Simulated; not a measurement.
C4H2Cd at 11 levels of theory: results, times and hardware

C4H2Cd has 7 atoms, and is taken here as neutral and with spin multiplicity 1. A run at the CCSD(T)/def2-TZVPP level (208 basis functions) needed 2.3 min, on 4 threads of an Arm Neoverse V1, building on an earlier run. Every run below took under five minutes.

Neighbour distances: Cd–C 2.03 Å, C–C 1.23 Å, C–H 1.08 Å. Single points, computed with an electronic-structure code. Settings: no search from other starts; core potential; started from an earlier run. Each run used 4 threads of an Arm Neoverse V1.

Method      Basis                       Energy (hartree)  Correlation energy (hartree)  HOMO–LUMO gap (eV)  Wall time  Notes
PBE-D4      def2-TZVP (176 functions)   −321.11082        –                             4.79                1.3 s
revPBE-D4   def2-TZVP (176 functions)   −321.33236        –                             4.82                1.3 s
B97M-V      def2-TZVP (176 functions)   −321.30065        –                             5.04                5.5 s
r²SCAN-D4   def2-TZVP (176 functions)   −321.26666        –                             5.24                3.0 s      also forces
HF          def2-TZVP (176 functions)   −319.42167        –                             11.82               1.4 s
B3LYP-D4    def2-TZVP (176 functions)   −321.37425        –                             6.21                1.7 s
PBE0-D4     def2-TZVP (176 functions)   −321.10417        –                             6.72                1.6 s
r²SCANh-D4  def2-TZVP (176 functions)   −321.24170        –                             5.95                2.9 s
MP2         def2-TZVP (176 functions)   −320.53348        −1.11180                      –                   1.4 s      4 frozen orbitals
RPA@PBE     def2-TZVP (176 functions)   −320.96947        −1.60308                      –                   3.1 s      4 frozen orbitals
CCSD(T)     def2-TZVPP (208 functions)  −320.77381        −1.35062                      –                   2.3 min    4 frozen orbitals

No ratio to PBE-D4/def2-TZVP is drawn for the higher levels, because of different settings or a start from an earlier run.

The CCSD(T)/def2-TZVPP run was launched with:
    dft run in.yaml --threads 4 --pin off --events-out ev --progress --plain --max-ram 3916MiB

Times are wall-clock times, each measured once on a shared host, where other jobs can slow it. The program was a development build of December 2026, and later builds may differ in speed. The results hold for the settings shown, and need not be converged.
